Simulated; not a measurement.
# The cost of calculations on CGeO

CGeO has 3 atoms, and is taken here as neutral and with spin multiplicity 3, which need not be its ground state. A run at the CCSDT(Q)/cc-pVDZ level (55 basis functions) finished in 45 s, on 1 thread of an Arm Neoverse V1.

Neighbour distances: Ge–C 1.92 Å, C–O 1.15 Å. Single points, run with an electronic-structure code.

| Method | Basis | Energy (hartree) | Correlation energy (hartree) | Wall time | Hardware | Notes |
| --- | --- | --- | --- | --- | --- | --- |
| PBE | cc-pVDZ (55 functions) | −2189.82839 | – | 1.6 s | 1 thread, Arm Neoverse V1 | unrestricted |
| revPBE | cc-pVDZ (55 functions) | −2190.07780 | – | 1.6 s | 1 thread, Arm Neoverse V1 | unrestricted |
| r²SCAN | cc-pVDZ (55 functions) | −2190.19320 | – | 4.7 s | 1 thread, Arm Neoverse V1 | unrestricted |
| HF | cc-pVDZ (55 functions) | −2188.04342 | – | 1.2 s | 1 thread, Arm Neoverse V1 | unrestricted |
| B3LYP | cc-pVDZ (55 functions) | −2190.30473 | – | 2.5 s | 1 thread, Arm Neoverse V1 | unrestricted |
| PBE0 | cc-pVDZ (55 functions) | −2189.87190 | – | 2.5 s | 1 thread, Arm Neoverse V1 | unrestricted |
| ωB97M-V | cc-pVDZ (55 functions) | −2190.11796 | – | 11 s | 1 thread, Arm Neoverse V1 | unrestricted |
| B2PLYP | cc-pVDZ (55 functions) | −2189.74551 | – | 3.0 s | 1 thread, Arm Neoverse V1 | 16 frozen orbitals; unrestricted |
| RPA@PBE | cc-pVDZ (55 functions) | −2188.56402 | −0.55968 | 2.9 s | 1 thread, Arm Neoverse V1 | 16 frozen orbitals; unrestricted |
| CCSD | cc-pVDZ (55 functions) | −2188.41169 | −0.36826 | 4.1 s | 1 thread, Arm Neoverse V1 | 16 frozen orbitals; unrestricted |
| CCSD(T) | cc-pVDZ (55 functions) | −2188.42713 | −0.38371 | 4.7 s | 1 thread, Arm Neoverse V1 | 16 frozen orbitals; unrestricted |
| CCSD(T) | def2-TZVPP (110 functions) | −2188.57921 | −0.47362 | 3.1 s | 1 × NVIDIA H100 + 2 threads, AMD EPYC 7R13 (Zen 3) | 16 frozen orbitals; restricted open-shell |
| CCSDT | STO-3G (28 functions) | −2179.93769 | −0.17754 | 31 s | 1 thread, Arm Neoverse V1 | no frozen orbitals; restricted open-shell; density fitting; scalar-relativistic |
| CCSDT(Q) | cc-pVDZ (55 functions) | −2188.42999 | −0.38656 | 45 s | 1 thread, Arm Neoverse V1 | 16 frozen orbitals; unrestricted |
| full CI | STO-3G (28 functions) | −2163.07509 | – | 2.5 s | 1 thread, Arm Neoverse V1 | 16 frozen orbitals; restricted open-shell; also forces |

No ratio to PBE/cc-pVDZ is drawn for the higher levels, because of different hardware or settings or searches for a lower state. CCSDT(Q)/cc-pVDZ lies 2.86 millihartree below CCSD(T)/cc-pVDZ.

Another geometry was used too. Neighbour distances: Ge–C 1.92 Å, C–O 1.16 Å. The geometry need not be a minimum. Single points, run with an electronic-structure code. Each run used 1 thread of an Arm Neoverse V2.

| Method | Basis | Energy (hartree) | Correlation energy (hartree) | Wall time | Notes |
| --- | --- | --- | --- | --- | --- |
| PBE | cc-pVDZ (55 functions) | −2189.82814 | – | 1.4 s | unrestricted |
| MP2 | cc-pVDZ (55 functions) | −2188.39702 | −0.36224 | 0.72 s | 16 frozen orbitals; restricted open-shell; density fitting |
| MRCISD+Q(6,5) | STO-3G (28 functions) | −2163.06726 | – | 1.3 s | frozen core; restricted open-shell |

No ratio to PBE/cc-pVDZ is drawn for MP2/cc-pVDZ or MRCISD+Q(6,5)/STO-3G, since the runs differ in settings.

The CCSDT(Q)/cc-pVDZ run was launched with `dft run in.yaml --threads 1 --pin off --events-out ev --progress --plain --max-ram 2393MiB`.

Times are wall-clock times, each measured once on a shared host, where other jobs can slow it. Other jobs may have used the GPU too. The times of the program are those of a development build of December 2026. Unless noted, its times include a search for a lower state from other starts. Results belong to these settings; their convergence is not shown here.
